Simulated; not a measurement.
# C3H5FGe at 2 levels of theory: results, times and hardware

C3H5FGe (SMILES [F][Ge]12[CH2][CH]1[CH2]2) has 10 atoms, and is taken here as neutral and with spin multiplicity 3, which need not be its ground state. A run at the PBE0/def2-TZVPD level (250 basis functions) needed 3.1 min, on 2 threads of an AMD EPYC (Zen 3). Every run below took under five minutes.

Neighbour distances: Ge–F 1.80 Å, Ge–C 2.26 to 2.28 Å, C–C 1.42 Å, C–H 1.10 Å. Single point, run with an electronic-structure code. Settings: def2-TZVPD (250 functions); unrestricted. PBE0 took 3.1 min on 2 threads of an AMD EPYC (Zen 3). Result: energy −2293.62133 hartree.

Another geometry was used too. Neighbour distances: Ge–F 1.84 Å, Ge–C 2.25 to 2.31 Å, C–C 1.40 Å, C–H 1.08 Å. Single point, run with an electronic-structure code. Settings: def2-SVP (113 functions); unrestricted; no search from other starts. r²SCAN-D4 took 52 s on 2 threads of an AMD EPYC (Zen 3). Result: energy −2293.48223 hartree.

The PBE0/def2-TZVPD run was launched with `dft run input.yaml --threads 2 --pin off --max-ram 4350MiB --events-out events.jsonl --progress --plain --runs-dir runs`.

Each time is the wall time of a single run on a shared host, where other jobs can slow it. The program was a development build of December 2026, and later builds may differ in speed. Unless noted, its times include a search for a lower state from other starts. The results hold for the settings shown, and need not be converged.
